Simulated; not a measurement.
# The cost of calculations on TiN2

TiN2 has 3 atoms, and is taken here as neutral and with spin multiplicity 3, which need not be its ground state. A run at the RPA@PBE/def2-SVP level (59 basis functions) took 19 s, on 1 thread of an AMD EPYC 7R13 (Zen 3). Every run below took under five minutes.

Neighbour distances: Ti–N 1.83 Å. Single points, run with an electronic-structure code. Settings: def2-SVP (59 functions); unrestricted. Each run used 1 thread of an AMD EPYC 7R13 (Zen 3).

| Method | Energy (hartree) | Correlation energy (hartree) | Wall time | Notes |
| --- | --- | --- | --- | --- |
| LDA | −955.65963 | – | 7.5 s |  |
| PBE | −958.24429 | – | 22 s |  |
| r²SCAN | −958.48529 | – | 56 s |  |
| HF | −956.94416 | – | 22 s |  |
| B3LYP | −958.56925 | – | 22 s |  |
| PBE0 | −958.21851 | – | 40 s |  |
| ωB97M-V | −958.44445 | – | 2.6 min |  |
| B2PLYP | −958.17291 | – | 83 s | 11 frozen orbitals |
| RPA@PBE | −957.52113 | −0.78276 | 19 s | 11 frozen orbitals |

No ratio to PBE is drawn for the higher levels, because of searches for a lower state. ⟨S²⟩ of the unrestricted determinant reaches 3.69, against 2.00 for a pure spin state.

The RPA@PBE run was launched with `dft run in.yaml --threads 1 --pin off --events-out ev --progress --plain --max-ram 4096MiB --backend cpu`.

Each time is the wall time of a single run on a host shared with other jobs, which makes it rough. The times of the program are those of a development build of December 2026. Unless noted, its times include a search for a lower state from other starts. The results hold for the settings shown, and need not be converged.
